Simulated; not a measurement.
# How long does r²SCAN take for Lu2RuCu?

The system is a crystal of composition Lu2RuCu. A relaxation of cell and atoms at the r²SCAN level (4 atoms, 12×12×12 k mesh) finished in 4.7 min, on 1 thread of an Arm Neoverse V1. Every run below took under five minutes.

Starting cell: 4 atoms, space group Fm-3m, edges of 4.764 Å, angles of 60°, 19.12 Å³ per atom. Relaxations of cell and atoms, computed with an electronic-structure code. Settings: a 12×12×12 k mesh; no spin polarisation.

| Method | Basis | Relaxed volume (Å³/atom) | Gap (eV) | Wall time | Hardware |
| --- | --- | --- | --- | --- | --- |
| PBE | PAW, 420 eV | 19.00 | none | 87 s | 1 thread, Intel Xeon Platinum 8259CL (Cascade Lake) |
| r²SCAN | PAW, 500 eV | 18.52 | none | 4.7 min | 1 thread, Arm Neoverse V1 |

No ratio is drawn from the two times, since the runs differ in hardware and settings.

The r²SCAN run was launched with `dft run input.yaml --threads 1 --pin off --max-ram 2560MiB --backend cpu --events-out ev --progress --plain --runs-dir out`.

Times are wall-clock times, each measured once on a host shared with other jobs, which makes it rough. The times of the program are those of a development build of December 2026. The results hold for the settings shown, and need not be converged.
